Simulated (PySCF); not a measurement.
# What WP04 and PBE0 cost for C2H8OSeSi

C2H8OSeSi (SMILES C[Se]CO[SiH3]) has 13 atoms, and is taken here as neutral and with spin multiplicity 1. An NMR calculation at the PBE0/pcSseg-1 level (156 basis functions) needed 22 s in PySCF, on 1 thread of an Arm Neoverse V1. Every run below took under a minute.

Neighbour distances include: C–Se 1.95 to 1.99 Å, Si–O 1.63 Å, C–O 1.36 Å, Si–H 1.45 to 1.47 Å. NMR calculations, run with PySCF 2.14.0 (with in-house routines). Settings: density fitting. Each run used 1 thread of an Arm Neoverse V1.
- PBE0 (pcSseg-1, 156 functions; also field gradients and fields on a grid): 22 s; mean C shielding 144.2 ppm, mean H shielding 27.87 ppm, HOMO–LUMO gap 5.86 eV
- WP04 (Sadlej pVTZ, 240 functions): 33 s; mean C shielding 146.4 ppm, mean H shielding 28.73 ppm, HOMO–LUMO gap 5.08 eV

No cost ratio is given, since the runs differ in settings.

Times are wall-clock times, each measured once on a shared host, where other jobs can slow it. The results hold for the settings shown, and need not be converged.
